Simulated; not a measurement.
Ga27GeP26: results and run times by method

The system is a supercell of composition Ga27GeP26. A run at the r²SCAN level (54 atoms, 2×2×2 k mesh) took 3.1 min, on 4 threads of an Arm Neoverse V2. Every run below took under ten minutes.

Starting cell: 54 atoms, edges of 11.562 Å, angles of 60°, 20.24 Å³ per atom. Relaxation of the atoms, run with an electronic-structure code. Further output: populations, fields on a grid and field gradients. Settings: plane waves to 420 eV with PAW; a 2×2×2 k mesh; spin-polarised. PBE took 5.7 min on 4 threads of an Arm Neoverse V2. Result: no gap, net moment 0.12 μB.

Cell: 54 atoms, edges of 11.562 Å, angles of 60°, 20.24 Å³ per atom. Its atoms' positions may differ from those above. Single point with forces, stress, populations and field gradients, computed with an electronic-structure code. Settings: plane waves to 500 eV with PAW; a 2×2×2 k mesh; spin-polarised. r²SCAN took 3.1 min on 4 threads of an Arm Neoverse V2. Result: no gap, pressure 0.5 GPa, largest force 0.041 eV/Å, net moment 0.23 μB.

The r²SCAN run was launched with:
    dft run input.yaml --threads 4 --pin off --max-ram 10240MiB --backend cpu --events-out ev --progress --plain --runs-dir out

Times are wall-clock times, each measured once on a shared host, where other jobs can slow it. The times of the program are those of a development build of December 2026. With spin, its times can include a search for a lower state. Some runs may not have reached the lowest state. Results belong to these settings; their convergence is not shown here.
